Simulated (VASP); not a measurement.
# What PBE and r²SCAN cost for Zr2Nb2F3

The system is a crystal of composition Zr2Nb2F3. A run at the r²SCAN level (7 atoms, 6×6×6 k mesh) needed 14 min in VASP, with 1 MPI rank on an Intel Xeon.

Cell: 7 atoms, space group P3m1, edges of 4.925, 4.925 and 5.789 Å, angles of 90°, 90° and 120°, 17.37 Å³ per atom. Single points with forces and stress, run with VASP 6.6.1. Settings: a 6×6×6 k mesh; no spin polarisation. Hardware for each run: 1 MPI rank on an Intel Xeon.
- PBE (plane waves to 600 eV with PAW (F, Nb_sv, Zr_sv)): 3.7 min; no gap, pressure −0.1 GPa, largest force 0.067 eV/Å
- r²SCAN (plane waves to 660 eV with PAW (F, Nb_sv, Zr_sv); also fields on a grid): 14 min; no gap, pressure −2.2 GPa, largest force 0.355 eV/Å

No ratio is drawn from the two times, since the runs differ in settings. The time of r²SCAN includes a first step with PBE, which took 4.3 min.

Each step of the r²SCAN run was launched with `mpirun -np 1 vasp_std > vasp.out`.

Times are wall-clock times, each measured once on a shared host, where other jobs can slow it. Results belong to these settings; their convergence is not shown here.
